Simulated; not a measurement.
Timings for CHBrFSn: HF and r²SCAN

CHBrFSn (SMILES [CH-]=[Sn]([F])[Br]) has 5 atoms, and is taken here with a charge of −1 and with spin multiplicity 1. A run at the r²SCAN-D4/def2-SVPD level (124 basis functions) took 2.8 s, on 2 threads of an Intel Xeon Platinum 8375C (Ice Lake). Every run below took under ten seconds.

Neighbour distances: Sn–Br 2.78 Å, Sn–F 2.15 Å, Sn–C 2.02 Å, C–H 1.12 Å. Single points, computed with an electronic-structure code. Each run used 2 threads of an Intel Xeon Platinum 8375C (Ice Lake).

Method     Basis                      Energy (hartree)  HOMO–LUMO gap (eV)  Wall time  Notes
r²SCAN-D4  def2-SVPD (124 functions)  −2926.62074       1.36                2.8 s      no search from other starts; core potential
HF         STO-3G (56 functions)      −8643.69938       –                   0.93 s

No cost ratio is given, since the runs differ in settings.

The r²SCAN-D4/def2-SVPD run was launched with:
    dft run input.yaml --threads 2 --pin off --max-ram 4350MiB --events-out events.jsonl --progress --plain --runs-dir runs

Times are wall-clock times, each measured once on a shared host, where other jobs can slow it. The times of the program are those of a development build of December 2026. Unless noted, its times include a search for a lower state from other starts. The results hold for the settings shown, and need not be converged.
